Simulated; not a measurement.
# The cost of calculations on Ag2I2

Ag2I2 has 4 atoms, and is taken here as neutral and with spin multiplicity 1. A run at the CCSD(T)/def2-SVP level (114 basis functions) finished in 58 s, on 4 threads of an Arm Neoverse N1, building on an earlier run. Every run below took under a minute.

Neighbour distances: Ag–I 2.77 Å, Ag–Ag 2.82 Å. Single points, computed with an electronic-structure code. Settings: no search from other starts; core potential; started from an earlier run. Each run used 4 threads of an Arm Neoverse N1.

| Method | Basis | Energy (hartree) | Correlation energy (hartree) | HOMO–LUMO gap (eV) | Wall time | Notes |
| --- | --- | --- | --- | --- | --- | --- |
| BLYP-D4 | def2-TZVP (180 functions) | −889.38985 | – | 2.78 | 3.5 s |  |
| PBE-D4 | def2-TZVP (180 functions) | −889.56536 | – | 2.93 | 3.6 s |  |
| B97M-V | def2-TZVP (180 functions) | −889.50697 | – | 3.20 | 17 s |  |
| r²SCAN-D4 | def2-TZVP (180 functions) | −889.89400 | – | 3.35 | 8.0 s |  |
| HF | def2-TZVP (180 functions) | −885.72674 | – | 9.64 | 4.9 s | also forces |
| B3LYP-D4 | def2-TZVP (180 functions) | −889.86315 | – | 4.25 | 6.0 s |  |
| CAM-B3LYP-D4 | def2-TZVP (180 functions) | −889.50251 | – | 6.73 | 6.5 s |  |
| PBE0-D4 | def2-TZVP (180 functions) | −889.58379 | – | 4.79 | 6.0 s |  |
| MP2 | def2-TZVP (180 functions) | −887.67405 | −1.94731 | – | 5.5 s | 8 frozen orbitals |
| RPA@PBE | def2-TZVP (180 functions) | −888.10904 | −2.45689 | – | 12 s | 8 frozen orbitals |
| CCSD(T) | def2-SVP (114 functions) | −886.57036 | −0.92693 | – | 58 s | 8 frozen orbitals |

No ratio to PBE-D4/def2-TZVP is drawn for the higher levels, because of different settings or a start from an earlier run.

The CCSD(T)/def2-SVP run was launched with `dft run in.yaml --threads 4 --pin off --events-out ev --progress --plain --max-ram 3916MiB`.

Each time is the wall time of a single run on a host shared with other jobs, which makes it rough. The times of the program are those of a development build of December 2026. The results hold for the settings shown, and need not be converged.
